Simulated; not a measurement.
# The cost of calculations on Si9

Si9 has 9 atoms, and is taken here as neutral and with spin multiplicity 3, which need not be its ground state. A run at the PBE0-D4/def2-TZVP level (333 basis functions) finished in 60 s, on 4 threads of an Arm Neoverse V2. Every run below took under five minutes.

Neighbour distances: Si–Si 2.32 to 2.73 Å. Single points, run with an electronic-structure code. Settings: def2-TZVP (333 functions); unrestricted; no search from other starts. Hardware for each run: 4 threads of an Arm Neoverse V2.
- PBE-D4 (started from an earlier run): 17 s; energy −2604.19248 hartree
- r²SCAN-D4 (started from an earlier run): 47 s; energy −2605.21224 hartree
- PBE0-D4: 60 s; energy −2604.38315 hartree

No ratio to PBE-D4 is drawn for r²SCAN-D4 or PBE0-D4, because of different settings or a start from an earlier run.

The PBE0-D4 run was launched with `dft run in.yaml --threads 4 --pin off --events-out ev --progress --plain --max-ram 6963MiB`.

Each time is the wall time of a single run on a shared host, where other jobs can slow it. The program was a development build of December 2026, and later builds may differ in speed. Results belong to these settings; their convergence is not shown here.
